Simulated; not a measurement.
# How long does PBE0 take for Li3H4?

Li3H4 has 7 atoms, and is taken here with a charge of −1 and with spin multiplicity 3, which need not be its ground state. A run at the PBE0-D4/def2-TZVPD level (87 basis functions) needed 1.8 s, on 4 threads of an Arm Neoverse V2. Every run below took under ten seconds.

Neighbour distances: Li–Li 2.81 to 3.04 Å, Li–H 1.71 to 1.72 Å, H–H 0.75 Å. No bond of normal length joins Li3H2 and H2, which come within 2.06 Å. Single points, run with an electronic-structure code. Settings: def2-TZVPD (87 functions); unrestricted; no search from other starts. Each one ran with 4 threads of an Arm Neoverse V2.
- PBE-D4 (started from an earlier run): 1.4 s; energy −24.83451 hartree
- r²SCAN-D4 (started from an earlier run): 2.4 s; energy −24.89269 hartree
- PBE0-D4: 1.8 s; energy −24.85100 hartree

No ratio to PBE-D4 is drawn for r²SCAN-D4 or PBE0-D4, because of different settings or a start from an earlier run. The highest filled level lies above zero in at least one run, where the extra charge is then held only by the finite basis.

The PBE0-D4 run was launched with `dft run in.yaml --threads 4 --pin off --events-out ev --progress --plain --max-ram 3916MiB`.

Each time is the wall time of a single run on a shared host, where other jobs can slow it. The program was a development build of December 2026, and later builds may differ in speed. The results hold for the settings shown, and need not be converged.
